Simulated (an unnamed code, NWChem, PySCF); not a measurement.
What PBE and CCSD(T) cost for C7H16

C7H16 (SMILES CCC(CC)CC) has 23 atoms, and is taken here as neutral and with spin multiplicity 1. A run at the CCSD(T)/cc-pVDZ level (171 basis functions) finished in 28 s in the unnamed code, on 4 threads of an Arm Neoverse V1.

Neighbour distances: C–C 1.53 to 1.54 Å, C–H 1.09 to 1.10 Å. Single points, run with the unnamed code. Hardware for each run: 4 threads of an Arm Neoverse V1.

Method     Basis                       Energy (hartree)  Dipole (D)  Wall time  Notes
PBE-D4     def2-TZVPP                  −276.10054        0.08        7.9 s      also forces
r²SCAN-D4  def2-TZVPP                  −276.31540        0.07        13 s       also forces
B3LYP-D4   def2-TZVPP                  −276.53435        0.07        17 s       also forces
PBE0-D4    def2-TZVPP                  −276.15809        0.08        16 s       also forces
ωB97M-V    def2-TZVPP                  −276.31957        0.08        32 s       also forces
B2PLYP     def2-TZVPP                  −276.21419        –           21 s
MP2        cc-pVTZ-DK (427 functions)  −275.84276        –           15 s       scalar-relativistic
CCSD(T)    cc-pVDZ (171 functions)     −275.57240        –           28 s

At the same numerical settings on the same kind of machine, r²SCAN-D4/def2-TZVPP took about 1.7 times as long as PBE-D4/def2-TZVPP, and ωB97M-V/def2-TZVPP about 4.1 times. No ratio to PBE-D4/def2-TZVPP is drawn for B2PLYP/def2-TZVPP, MP2/cc-pVTZ-DK or CCSD(T)/cc-pVDZ, since the runs differ in settings.

Another geometry was used too. Neighbour distances: C–C 1.52 to 1.53 Å, C–H 1.09 to 1.10 Å. Single points, run with NWChem 7.3.0. Each one ran with 1 thread of an Intel Xeon 6975P-C (Granite Rapids).

Method  Basis                     Energy (hartree)  HOMO–LUMO gap (eV)  Dipole (D)  Notes
PBE     def2-SVP (178 functions)  −275.77763        8.19                0.02        also forces
HF      def2-SVP (178 functions)  −274.20355        16.75               0.02        also forces
PBE0    def2-SVP (178 functions)  −275.84737        –                   0.01        also forces
B2PLYP  6-31G** (178 functions)   −276.05902        –                   –           7 frozen orbitals

No ratio to PBE/def2-SVP is drawn for PBE0/def2-SVP or B2PLYP/6-31G**, because of different settings or possibly different loads on the hosts.

Another geometry was used too. Neighbour distances: C–C 1.52 to 1.54 Å, C–H 1.09 to 1.10 Å. NMR calculations, run with PySCF 2.14.0 (with in-house routines). Settings: density fitting.

Method  Basis                     Mean C shielding (ppm)  Mean H shielding (ppm)  HOMO–LUMO gap (eV)  Hardware                                               Notes
OLYP    def2-SVP (178 functions)  167.8                   30.72                   7.94                1 thread, Arm Neoverse V2
PBE0    pcSseg-1 (199 functions)  162.8                   30.61                   9.98                1 thread, Intel Xeon Platinum 8488C (Sapphire Rapids)  also fields on a grid

The CCSD(T)/cc-pVDZ run was launched with:
    dft run input.yaml --threads 4 --pin off --max-ram 11264MiB --backend cpu --events-out ev --progress --plain --runs-dir out

Times are wall-clock times, each measured once on a shared host, where other jobs can slow it. The unnamed code was a development build of December 2026, and later builds may differ in speed. Unless noted, its times include a search for a lower state from other starts. Results belong to these settings; their convergence is not shown here.
